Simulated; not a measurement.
# Timings for CH3OS2: PBE, CCSD(T) and more

CH3OS2 (SMILES S=C=S.[OH3+]) has 7 atoms, and is taken here with a charge of +1 and with spin multiplicity 1. A run at the CCSD(T)/def2-TZVPPD level (230 basis functions) took 63 s, on 4 threads of an Arm Neoverse V1. Every run below took under five minutes.

Neighbour distances: C–S 1.52 to 1.59 Å, O–H 0.97 to 1.09 Å. No bond of normal length joins H3O and CS2, which come within 1.82 Å. Single points, run with an electronic-structure code. Each run used 4 threads of an Arm Neoverse V1.

| Method | Basis | Energy (hartree) | Correlation energy (hartree) | HOMO–LUMO gap (eV) | Wall time | Notes |
| --- | --- | --- | --- | --- | --- | --- |
| PBE-D4 | def2-TZVPPD (230 functions) | −910.84831 | – | – | 1.7 s |  |
| revPBE-D4 | def2-TZVPPD (230 functions) | −911.14976 | – | – | 1.8 s |  |
| B97M-V | def2-TZVPPD (230 functions) | −911.07659 | – | – | 6.5 s |  |
| r²SCAN-D4 | def2-TZVPPD (230 functions) | −911.19379 | – | – | 3.7 s |  |
| HF | STO-3G (31 functions) | −899.10084 | – | – | 0.10 s |  |
| HSE06-D4 | def2-TZVPPD (230 functions) | −910.87983 | – | – | 2.5 s |  |
| PBE0-D4 | def2-TZVPPD (230 functions) | −910.89934 | – | 5.47 | 2.6 s |  |
| ωB97M-V | def2-TZVPPD (230 functions) | −911.21333 | – | – | 7.0 s |  |
| B2PLYP | def2-TZVPPD (230 functions) | −910.97103 | – | – | 4.6 s | 12 frozen orbitals |
| MP2 | def2-QZVPPD (386 functions) | −910.16498 | −0.82023 | – | 13 s | 12 frozen orbitals |
| CCSD(T) | def2-TZVPPD (230 functions) | −910.14564 | −0.82699 | – | 63 s | 12 frozen orbitals |

On like hardware and at like settings, ωB97M-V/def2-TZVPPD took about 4.1 times as long as PBE-D4/def2-TZVPPD, B2PLYP/def2-TZVPPD about 2.7 times and CCSD(T)/def2-TZVPPD about 37 times. No ratio to PBE-D4/def2-TZVPPD is drawn for MP2/def2-QZVPPD, since the runs differ in settings.

The CCSD(T)/def2-TZVPPD run was launched with `dft run in.yaml --threads 4 --pin off --events-out ev --progress --plain --max-ram 9574MiB`.

Times are wall-clock times, each measured once on a shared host, where other jobs can slow it. The program was a development build of December 2026, and later builds may differ in speed. Unless noted, its times include a search for a lower state from other starts. Results belong to these settings; their convergence is not shown here.
